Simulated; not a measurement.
# C2H3ClCuN: results and run times by method

C2H3ClCuN has 8 atoms, and is taken here as neutral and with spin multiplicity 3, which need not be its ground state. A run at the PBE0-D4/def2-TZVP level (193 basis functions) took 55 s, on 4 threads of an Arm Neoverse V2. Every run below took under a minute.

Neighbour distances include: Cu–Cl 2.10 Å, Cu–N 1.85 Å, C–N 1.16 Å, C–C 1.45 Å. Single points, run with an electronic-structure code. Settings: def2-TZVP (193 functions); unrestricted; no search from other starts. Each run used 4 threads of an Arm Neoverse V2.

| Method | Energy (hartree) | Wall time | Notes |
| --- | --- | --- | --- |
| PBE-D4 | −2232.87463 | 18 s | started from an earlier run |
| r²SCAN-D4 | −2233.34748 | 46 s | started from an earlier run |
| PBE0-D4 | −2232.90454 | 55 s |  |

No ratio to PBE-D4 is drawn for r²SCAN-D4 or PBE0-D4, because of different settings or a start from an earlier run.

The PBE0-D4 run was launched with `dft run in.yaml --threads 4 --pin off --events-out ev --progress --plain --max-ram 3916MiB`.

Times are wall-clock times, each measured once on a shared host, where other jobs can slow it. The times of the program are those of a development build of December 2026. Results belong to these settings; their convergence is not shown here.
